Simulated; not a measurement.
# The cost of calculations on CH4ClO2Si

CH4ClO2Si (SMILES CO[SiH]([O])Cl) has 9 atoms, and is taken here as neutral and with spin multiplicity 2. A run at the CCSD(T)/def2-TZVPP level (233 basis functions) took 12 s, on one NVIDIA H100 GPU and 2 threads of an AMD EPYC 7R13 (Zen 3). Every run below took under a minute.

Neighbour distances include: Si–Cl 2.04 Å, Si–O 1.62 to 1.65 Å, C–O 1.41 Å, Si–H 1.48 Å. Single points, run with an electronic-structure code. Settings: unrestricted.

| Method | Basis | Energy (hartree) | Correlation energy (hartree) | Dipole (D) | Wall time | Hardware | Notes |
| --- | --- | --- | --- | --- | --- | --- | --- |
| PBE-D4 | def2-TZVPP (233 functions) | −940.26176 | – | 3.32 | 11 s | 2 threads, AMD EPYC 7R13 (Zen 3) | also forces |
| r²SCAN-D4 | def2-TZVPP (233 functions) | −940.66085 | – | 3.12 | 27 s | 2 threads, AMD EPYC 7R13 (Zen 3) | also forces |
| B3LYP-D4 | def2-TZVPP (233 functions) | −940.85892 | – | 3.14 | 19 s | 2 threads, AMD EPYC 7R13 (Zen 3) | also forces |
| PBE0-D4 | def2-TZVPP (233 functions) | −940.33159 | – | – | 20 s | 2 threads, AMD EPYC 7R13 (Zen 3) |  |
| ωB97M-V | def2-TZVPP (233 functions) | −940.70291 | – | 3.02 | 56 s | 2 threads, AMD EPYC 7R13 (Zen 3) | also forces |
| B2PLYP | def2-TZVPP (233 functions) | −940.42680 | – | – | 31 s | 2 threads, AMD EPYC 7R13 (Zen 3) | 13 frozen orbitals |
| MP2 | def2-QZVPP (431 functions) | −939.55515 | −0.97133 | – | 11 s | 1 × NVIDIA H100 + 2 threads, AMD EPYC 7R13 (Zen 3) | 13 frozen orbitals |
| CCSD(T) | def2-TZVPP (233 functions) | −939.53178 | −0.97943 | – | 12 s | 1 × NVIDIA H100 + 2 threads, AMD EPYC 7R13 (Zen 3) | 13 frozen orbitals |

No ratio to PBE-D4/def2-TZVPP is drawn for the higher levels, because of different hardware or settings or searches for a lower state.

Neighbour distances at the start include: Si–Cl 2.09 Å, Si–O 1.65 to 1.66 Å, C–O 1.42 Å, Si–H 1.50 Å. Geometry optimisation, run with an electronic-structure code. Settings: def2-TZVP (191 functions); unrestricted. PBE0-D4 took 22 s on one NVIDIA H100 GPU and 2 threads of an AMD EPYC 7R13 (Zen 3). Result: energy −940.33021 hartree, dipole 3.07 D.

The CCSD(T)/def2-TZVPP run was launched with `dft run in.yaml --threads 2 --pin off --events-out ev --progress --plain --max-ram 32768MiB --backend cuda --devices 0, --max-vram 18GiB`.

Times are wall-clock times, each measured once on a host shared with other jobs, which makes it rough. Other jobs may have used the GPU too. The program was a development build of December 2026, and later builds may differ in speed. Unless noted, its times include a search for a lower state from other starts. Results belong to these settings; their convergence is not shown here.
